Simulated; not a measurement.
# What PBE and PBE0 cost for In9P9H24

In9P9H24 has 42 atoms, and is taken here with a charge of −1 and with spin multiplicity 2. A run at the PBE0/def2-SVP level (516 basis functions) finished in 31 s, on one NVIDIA H100 GPU and 2 threads of an AMD EPYC 7R13 (Zen 3). Every run below took under a minute.

Neighbour distances: In–P 2.53 to 2.64 Å, In–H 1.73 to 1.75 Å, P–H 1.43 to 1.44 Å. Single points, run with an electronic-structure code. Settings: def2-SVP (516 functions); unrestricted; no search from other starts; density fitting; core potential. Hardware for each run: one NVIDIA H100 GPU and 2 threads of an AMD EPYC 7R13 (Zen 3).

| Method | Energy (hartree) | Wall time | Notes |
| --- | --- | --- | --- |
| BLYP-D4 | −4796.76548 | 11 s | started from an earlier run |
| PBE-D4 | −4795.79398 | 13 s | started from an earlier run |
| PBE0 | −4795.99223 | 31 s |  |

No ratio to PBE-D4 is drawn for PBE0, since the runs differ in settings. The highest filled level lies above zero in at least one run, where the extra charge is then held only by the finite basis.

The PBE0 run was launched with `dft run in.yaml --threads 2 --pin off --events-out ev --progress --plain --max-ram 32768MiB --backend cuda --devices 0, --max-vram 18GiB`.

Each time is the wall time of a single run on a host shared with other jobs, which makes it rough. Other jobs may have used the GPU too. The times of the program are those of a development build of December 2026. The results hold for the settings shown, and need not be converged.
